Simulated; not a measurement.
# C2HFLi: results and run times by method

C2HFLi (SMILES F[C]1[Li-][CH+]1) has 5 atoms, and is taken here as neutral and with spin multiplicity 2. A run at the r²SCAN-D4/def2-SVP level (56 basis functions) needed 1.6 s, on 2 threads of an Arm Neoverse V1. Every run below took under ten seconds.

Neighbour distances: C–F 1.38 Å, C–C 1.29 Å, Li–C 1.99 to 2.01 Å, C–H 1.08 Å. Single points, run with an electronic-structure code. Settings: unrestricted. Hardware for each run: 2 threads of an Arm Neoverse V1.
- r²SCAN-D4 (def2-SVP, 56 functions; no search from other starts): 1.6 s; energy −183.82123 hartree
- HF (STO-3G, 21 functions): 0.18 s; energy −180.62946 hartree

No ratio is drawn from the two times, since the runs differ in settings.

The r²SCAN-D4/def2-SVP run was launched with `dft run input.yaml --threads 2 --pin off --max-ram 4350MiB --events-out events.jsonl --progress --plain --runs-dir runs`.

Times are wall-clock times, each measured once on a host shared with other jobs, which makes it rough. The program was a development build of December 2026, and later builds may differ in speed. Unless noted, its times include a search for a lower state from other starts. Results belong to these settings; their convergence is not shown here.
